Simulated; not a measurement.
# How long does CCSD(T) take for CH6B2ClN?

CH6B2ClN (SMILES BC(Cl)BN) has 11 atoms, and is taken here as neutral and with spin multiplicity 1. A run at the CCSD(T)/def2-TZVPP level (250 basis functions) needed 32 s, on 4 threads of an Intel Xeon 6975P-C (Granite Rapids).

Neighbour distances include: C–Cl 1.80 Å, B–N 1.38 Å, B–C 1.54 to 1.60 Å, N–H 1.01 Å. Single points, computed with an electronic-structure code. Hardware for each run: 4 threads of an Intel Xeon 6975P-C (Granite Rapids).

| Method | Basis | Energy (hartree) | Correlation energy (hartree) | HOMO–LUMO gap (eV) | Dipole (D) | Wall time | Notes |
| --- | --- | --- | --- | --- | --- | --- | --- |
| LDA | def2-TZVPP (250 functions) | −603.55711 | – | 3.56 | – | 0.65 s |  |
| BLYP-D4 | def2-TZVPP (250 functions) | −606.40388 | – | 3.73 | – | 1.1 s |  |
| B97M-V | def2-TZVPP (250 functions) | −606.35457 | – | 4.38 | – | 3.2 s |  |
| r²SCAN-D4 | def2-TZVPP (250 functions) | −606.33890 | – | 4.31 | 3.53 | 1.9 s | also forces |
| HF | aug-cc-pVTZ (372 functions) | −604.78165 | – | – | 3.41 | 1.4 s | density fitting; also forces |
| BHLYP-D4 | def2-TZVPP (250 functions) | −606.39061 | – | 8.29 | – | 1.4 s |  |
| HSE06-D4 | def2-TZVPP (250 functions) | −606.11063 | – | 5.24 | – | 1.6 s |  |
| PBE0-D4 | def2-TZVPP (250 functions) | −606.12811 | – | 6.03 | – | 1.4 s |  |
| PBE-QIDH | def2-TZVPP (250 functions) | −606.01675 | – | – | – | 2.7 s | 9 frozen orbitals |
| MP2 | def2-QZVPP (478 functions) | −605.62782 | −0.83167 | – | – | 11 s | 9 frozen orbitals |
| RPA@PBE | def2-TZVPP (250 functions) | −606.03682 | −1.31163 | – | – | 2.7 s | 9 frozen orbitals |
| CCSD(T) | def2-TZVPP (250 functions) | −605.63715 | −0.86068 | – | – | 32 s | 9 frozen orbitals |

On like hardware and at like settings, PBE-QIDH/def2-TZVPP took about 2.6 times as long as BLYP-D4/def2-TZVPP, RPA@PBE/def2-TZVPP about 2.5 times and CCSD(T)/def2-TZVPP about 30 times. No ratio to BLYP-D4/def2-TZVPP is drawn for r²SCAN-D4/def2-TZVPP or MP2/def2-QZVPP, since the runs differ in settings.

The CCSD(T)/def2-TZVPP run was launched with `dft run in.yaml --threads 4 --pin off --events-out ev --progress --plain --max-ram 10444MiB`.

Times are wall-clock times, each measured once on a shared host, where other jobs can slow it. The times of the program are those of a development build of December 2026. Unless noted, its times include a search for a lower state from other starts. The results hold for the settings shown, and need not be converged.
